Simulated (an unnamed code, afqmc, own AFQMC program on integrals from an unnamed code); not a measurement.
# ZrCl: results and run times by method

ZrCl has 2 atoms, and is taken here with a charge of +1 and with spin multiplicity 3, which need not be its ground state. A run at the CCSDT(Q)/def2-TZVPP level (98 basis functions) needed 76 s in the unnamed code, on one NVIDIA H100 GPU and 2 threads of an AMD EPYC 7R13 (Zen 3).

Neighbour distances: Zr–Cl 2.23 Å. Single points, run with the unnamed code. Settings: unrestricted; core potential.

| Method | Basis | Energy (hartree) | Correlation energy (hartree) | Wall time | Hardware | Notes |
| --- | --- | --- | --- | --- | --- | --- |
| LDA | def2-TZVPP (98 functions) | −505.36691 | – | 4.3 s | 1 × NVIDIA H100 + 2 threads, AMD EPYC 7R13 (Zen 3) |  |
| PBE | def2-TZVPP (98 functions) | −506.80652 | – | 18 s | 1 × NVIDIA H100 + 2 threads, AMD EPYC 7R13 (Zen 3) |  |
| r²SCAN | def2-TZVPP (98 functions) | −506.97904 | – | 19 s | 1 × NVIDIA H100 + 2 threads, AMD EPYC 7R13 (Zen 3) | also forces |
| HF | def2-TZVPP (98 functions) | −505.83945 | – | 9.0 s | 1 thread, AMD EPYC 7R13 (Zen 3) |  |
| B3LYP | def2-TZVPP (98 functions) | −507.01419 | – | 4.7 s | 1 × NVIDIA H100 + 2 threads, AMD EPYC 7R13 (Zen 3) |  |
| PBE0 | def2-TZVPP (98 functions) | −506.82262 | – | 4.9 s | 1 × NVIDIA H100 + 2 threads, AMD EPYC 7R13 (Zen 3) | also forces |
| ωB97M-V | def2-TZVPP (98 functions) | −506.87702 | – | 19 s | 1 × NVIDIA H100 + 2 threads, AMD EPYC 7R13 (Zen 3) | also forces |
| B2PLYP | def2-TZVPP (98 functions) | −506.70207 | – | 6.0 s | 1 × NVIDIA H100 + 2 threads, AMD EPYC 7R13 (Zen 3) | 9 frozen orbitals |
| MP2 | def2-SVP (49 functions) | −507.21810 | −0.30058 | 2.6 s | 1 thread, Arm Neoverse V1 | no frozen orbitals; no search from other starts; scalar-relativistic; also forces |
| RPA@PBE | def2-TZVPP (98 functions) | −506.22765 | −0.42053 | 8.0 s | 1 × NVIDIA H100 + 2 threads, AMD EPYC 7R13 (Zen 3) | 9 frozen orbitals |
| CCSD(T) | def2-TZVPP (98 functions) | −506.09839 | −0.25894 | 26 s | 1 × NVIDIA H100 + 2 threads, AMD EPYC 7R13 (Zen 3) | 9 frozen orbitals |
| CCSD(T) | def2-QZVPP (151 functions) | −506.13511 | −0.28065 | 65 s | 1 × NVIDIA H100 + 2 threads, AMD EPYC 7R13 (Zen 3) | 9 frozen orbitals |
| CCSDT(Q) | def2-TZVPP (98 functions) | −506.09990 | −0.26045 | 76 s | 1 × NVIDIA H100 + 2 threads, AMD EPYC 7R13 (Zen 3) | 9 frozen orbitals |

No ratio to PBE/def2-TZVPP is drawn for the higher levels, because of different hardware or settings or searches for a lower state. CCSDT(Q)/def2-TZVPP lies 1.51 millihartree below CCSD(T)/def2-TZVPP.

Another geometry was used too. Neighbour distances: Zr–Cl 2.34 Å. Single point, run with afqmc (an in-house AFQMC program). Settings: def2-TZVP (77 functions); unrestricted; 10 correlated electrons; integrals made beforehand. AFQMC/CISD (phaseless, with the CISD trial state; statistical error 0.16 millihartree) result: energy −506.08733 hartree.

The CCSDT(Q)/def2-TZVPP run was launched with `dft run in.yaml --threads 2 --pin off --events-out ev --progress --plain --max-ram 23808MiB --backend cuda --devices 0, --max-vram 18GiB`.

Times are wall-clock times, each measured once on a host shared with other jobs, which makes it rough. Other jobs may have used the GPU too. The unnamed code was a development build of December 2026, and later builds may differ in speed. Unless noted, its times include a search for a lower state from other starts. The results hold for the settings shown, and need not be converged.
